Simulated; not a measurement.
# NaLaMoMnO6 at 2 levels of theory: results, times and hardware

The system is a crystal of composition NaLaMoMnO6. A run at the r²SCAN level (10 atoms, 8×8×8 k mesh) took 7.2 min, on 3 threads of an AMD EPYC 7R43 (Zen 3). Every run below took under ten minutes.

Cell: 10 atoms, space group Cm, edges of 5.458, 5.458 and 5.485 Å, angles of 120.1°, 120.1° and 60.2°, 11.56 Å³ per atom. Single points with forces, stress and populations, computed with an electronic-structure code. Settings: spin-polarised.

| Method | Basis | k mesh | Gap (eV) | Pressure (GPa) | Largest force (eV/Å) | Net moment (μB) | Wall time | Hardware |
| --- | --- | --- | --- | --- | --- | --- | --- | --- |
| PBE | PAW, 420 eV | 4×4×4 | none | −0.7 | 0.143 | 1.43 | 20 s | 8 threads, AMD EPYC 7R43 (Zen 3) |
| r²SCAN | PAW, 500 eV | 8×8×8 | none | −0.9 | 0.461 | 2.59 | 7.2 min | 3 threads, AMD EPYC 7R43 (Zen 3) |

No ratio is drawn from the two times, since the runs differ in hardware and settings.

The r²SCAN run was launched with `dft run input.yaml --threads 3 --pin off --max-ram 10752MiB --backend cpu --events-out ev --progress --plain --runs-dir out`.

Times are wall-clock times, each measured once on a shared host, where other jobs can slow it. The times of the program are those of a development build of December 2026. With spin, its times can include a search for a lower state. Some runs may not have reached the lowest state. Results belong to these settings; their convergence is not shown here.
